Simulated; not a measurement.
# Timings for AlSiH4O2: PBE, CCSD(T) and more

AlSiH4O2 (SMILES [OH][Al][O][SiH3]) has 8 atoms, and is taken here as neutral and with spin multiplicity 2. A run at the CCSD(T)/def2-TZVPP level (202 basis functions) took 41 s, on 4 threads of an Intel Xeon 6975P-C (Granite Rapids).

Neighbour distances: Si–O 1.62 Å, Al–O 1.68 to 1.70 Å, Si–H 1.49 Å, O–H 0.96 Å. Single points, computed with an electronic-structure code. Settings: unrestricted. Each run used 4 threads of an Intel Xeon 6975P-C (Granite Rapids).

| Method | Basis | Energy (hartree) | Correlation energy (hartree) | Dipole (D) | Wall time | Notes |
| --- | --- | --- | --- | --- | --- | --- |
| LDA | def2-TZVPP (202 functions) | −681.66051 | – | – | 0.75 s |  |
| BLYP-D4 | def2-TZVPP (202 functions) | −684.96581 | – | – | 1.2 s |  |
| B97M-V | def2-TZVPP (202 functions) | −684.79260 | – | – | 3.4 s |  |
| r²SCAN-D4 | def2-TZVPP (202 functions) | −684.85275 | – | 1.89 | 2.4 s | also forces |
| HSE06-D4 | def2-TZVPP (202 functions) | −684.55777 | – | – | 2.0 s |  |
| PBE0-D4 | def2-TZVPP (202 functions) | −684.57768 | – | – | 1.8 s |  |
| ωB97X-V | def2-TZVPP (202 functions) | −684.83296 | – | – | 4.2 s |  |
| PBE-QIDH | def2-TZVPP (202 functions) | −684.38433 | – | – | 2.4 s | 12 frozen orbitals |
| MP2 | def2-QZVPP (374 functions) | −683.86788 | −0.70915 | – | 7.5 s | 12 frozen orbitals |
| RPA@PBE | def2-TZVPP (202 functions) | −684.15826 | −1.08209 | – | 2.5 s | 12 frozen orbitals |
| CCSD(T) | def2-TZVPP (202 functions) | −683.83825 | −0.70442 | – | 41 s | 12 frozen orbitals |

No ratio to LDA/def2-TZVPP is drawn for the higher levels, because of different settings or searches for a lower state.

Neighbour distances: Si–O 1.62 Å, Al–O 1.68 to 1.70 Å, Si–H 1.49 Å, O–H 0.96 Å. The geometry need not be a minimum. Single points, computed with an electronic-structure code. Settings: unrestricted.

| Method | Basis | Energy (hartree) | Correlation energy (hartree) | Wall time | Hardware | Notes |
| --- | --- | --- | --- | --- | --- | --- |
| PBE-D4 | def2-TZVPP (202 functions) | −684.52563 | – | 1.5 s | 4 threads, AMD EPYC 7R13 (Zen 3) |  |
| MP2 | def2-QZVPP (374 functions) | −683.86786 | −0.70912 | 4.6 s | 1 × NVIDIA H100 + 4 threads, AMD EPYC 7R13 (Zen 3) | 12 frozen orbitals |
| CCSD(T) | def2-TZVPP (202 functions) | −683.83822 | −0.70437 | 7.5 s | 1 × NVIDIA H100 + 4 threads, AMD EPYC 7R13 (Zen 3) | 12 frozen orbitals |

No ratio to PBE-D4/def2-TZVPP is drawn for MP2/def2-QZVPP or CCSD(T)/def2-TZVPP, since the runs differ in hardware and settings.

Neighbour distances at the start: Si–O 1.63 Å, Al–O 1.73 to 1.77 Å, Si–H 1.49 Å, O–H 0.96 Å. Geometry optimisation, computed with an electronic-structure code. Settings: def2-TZVP (160 functions); unrestricted. PBE0-D4 took 42 s on one NVIDIA H100 GPU and 4 threads of an AMD EPYC 7R13 (Zen 3). Result: energy −684.57536 hartree, dipole 1.93 D.

The CCSD(T)/def2-TZVPP (CPU) run was launched with `dft run in.yaml --threads 4 --pin off --events-out ev --progress --plain --max-ram 10444MiB`.

Each time is the wall time of a single run on a host shared with other jobs, which makes it rough. Other jobs may have used the GPU too. The times of the program are those of a development build of December 2026. Unless noted, its times include a search for a lower state from other starts. Results belong to these settings; their convergence is not shown here.
